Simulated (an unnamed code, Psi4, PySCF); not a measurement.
SnSiH4O2: results and run times by method

SnSiH4O2 (SMILES [OH][Sn][O][SiH3]) has 8 atoms, and is taken here as neutral and with spin multiplicity 1. A run at the CCSD(T)/def2-TZVPP level (210 basis functions) needed 70 s in the unnamed code, on 4 threads of an Arm Neoverse V2.

Neighbour distances: Sn–O 1.97 to 1.99 Å, Si–O 1.63 Å, Si–H 1.49 to 1.50 Å, O–H 0.96 Å. Single points, run with the unnamed code. Settings: core potential. Each one ran with 4 threads of an Arm Neoverse V2.

Method      Basis                       Energy (hartree)  Correlation energy (hartree)  HOMO–LUMO gap (eV)  Dipole (D)  Wall time  Notes
BLYP-D4     def2-TZVPP (210 functions)  −656.77008        –                             3.90                –           1.3 s
revPBE-D4   def2-TZVPP (210 functions)  −656.77793        –                             3.97                –           1.3 s
B97M-V      def2-TZVPP (210 functions)  −656.70557        –                             4.19                –           5.5 s
r²SCAN-D4   def2-TZVPP (210 functions)  −656.80839        –                             4.35                1.24        3.1 s      also forces
HSE06-D4    def2-TZVPP (210 functions)  −656.53272        –                             5.07                –           1.9 s
PBE0-D4     def2-TZVPP (210 functions)  −656.54806        –                             5.83                –           1.8 s
r²SCANh-D4  def2-TZVPP (210 functions)  −656.78382        –                             5.06                –           3.2 s
PBE-QIDH    def2-TZVPP (210 functions)  −656.24171        –                             –                   –           3.5 s      11 frozen orbitals
MP2         def2-QZVPP (386 functions)  −655.72099        −1.17899                      –                   –           9.5 s      11 frozen orbitals
RPA@PBE     def2-TZVPP (210 functions)  −655.85718        −1.40346                      –                   –           4.1 s      11 frozen orbitals
CCSD(T)     def2-TZVPP (210 functions)  −655.48154        −0.95929                      –                   –           70 s       11 frozen orbitals

With matching settings and hardware, PBE-QIDH/def2-TZVPP took about 2.7 times as long as BLYP-D4/def2-TZVPP, RPA@PBE/def2-TZVPP about 3.1 times and CCSD(T)/def2-TZVPP about 53 times. No ratio to BLYP-D4/def2-TZVPP is drawn for r²SCAN-D4/def2-TZVPP or MP2/def2-QZVPP, since the runs differ in settings.

Neighbour distances: Sn–O 1.97 to 1.99 Å, Si–O 1.63 Å, Si–H 1.49 to 1.50 Å, O–H 0.96 Å. Single points, run with PySCF 2.14.0. Settings: def2-TZVPP (210 functions); core potential. Each one ran with 1 thread of an Arm Neoverse V2.

Method     Energy (hartree)  Correlation energy (hartree)  HOMO–LUMO gap (eV)  Dipole (D)  Notes
PBE-D4     −656.51793        –                             3.96                1.24        density fitting with def2-universal-jkfit
r²SCAN-D4  −656.80850        –                             4.35                1.24        density fitting with def2-universal-jkfit
M06-2X     −656.68206        –                             7.65                1.30        density fitting with def2-universal-jkfit
B2PLYP     −656.40630        –                             –                   –           11 frozen orbitals
MP2        −655.43888        −0.91662                      –                   –           11 frozen orbitals

No ratio to PBE-D4 is drawn for the higher levels, since the runs differ in settings.

Neighbour distances: Sn–O 1.97 to 1.99 Å, Si–O 1.63 Å, Si–H 1.49 to 1.50 Å, O–H 0.96 Å. Single points, computed with Psi4 1.11. Settings: density fitting; core potential. Each run used 2 threads of an Intel Xeon Platinum 8259CL (Cascade Lake).

Method     Basis                       Energy (hartree)  Correlation energy (hartree)  HOMO–LUMO gap (eV)  Dipole (D)  Notes
PBE-D4     def2-TZVPP (210 functions)  −656.51796        –                             3.96                1.25
r²SCAN-D4  def2-TZVPP (210 functions)  −656.80860        –                             4.35                1.25
B3LYP-D4   def2-TZVPP (210 functions)  −656.93931        –                             5.43                1.39
MP2        def2-QZVPP (386 functions)  −655.72051        −1.17881                      –                   –           11 frozen orbitals; density fitting for correlation
CCSD(T)    def2-TZVPP (210 functions)  −655.48191        −0.95990                      –                   –           11 frozen orbitals; density fitting for correlation

No ratio to PBE-D4/def2-TZVPP is drawn for the higher levels, since the runs differ in settings.

The CCSD(T)/def2-TZVPP (unnamed code) run was launched with:
    dft run in.yaml --threads 4 --pin off --events-out ev --progress --plain --max-ram 10444MiB

Times are wall-clock times, each measured once on a host shared with other jobs, which makes it rough. The times of the unnamed code are those of a development build of December 2026. Unless noted, its times include a search for a lower state from other starts. Results belong to these settings; their convergence is not shown here.
